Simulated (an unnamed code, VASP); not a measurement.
How long does HSE06 take for Cd4O4?

The system is a slab of composition Cd4O4. A run at the HSE06 level (8 atoms, 6×6×1 k mesh) finished in 1.8 min in the unnamed code, on 4 threads of an Intel Xeon at 2.6 GHz (Ice Lake).

Cell: 8 atoms, edges of 3.317, 3.317 and 23.042 Å, angles of 90°. Single point, computed with the unnamed code. Settings: plane waves to 420 eV with PAW (an earlier set); a 6×6×1 k mesh; no spin polarisation. HSE06 took 1.8 min on 4 threads of an Intel Xeon at 2.6 GHz (Ice Lake). Result: gap 1.07 eV.

Another structure of this composition, at the start: 8 atoms, edges of 3.323, 3.323 and 21.050 Å, angles of 90°. Relaxation of the atoms, run with VASP 6.6.1. Settings: plane waves to 520 eV with PAW (Cd, O); an 8×8×1 k mesh; no spin polarisation; PBE with 1 MPI rank on an AMD EPYC 7R43 (Zen 3). Result: no gap.

A busy host probably lengthened the run of PBE.

The HSE06 run was launched with:
    dft run input.yaml --threads 4 --pin off --max-ram 6144MiB --backend cpu --events-out ev --progress --plain --runs-dir out

Each time is the wall time of a single run on a host shared with other jobs, which makes it rough. The unnamed code was a development build of December 2026, and later builds may differ in speed. Gaps lie between the cell's highest filled and lowest empty level on the k mesh. The results hold for the settings shown, and need not be converged.
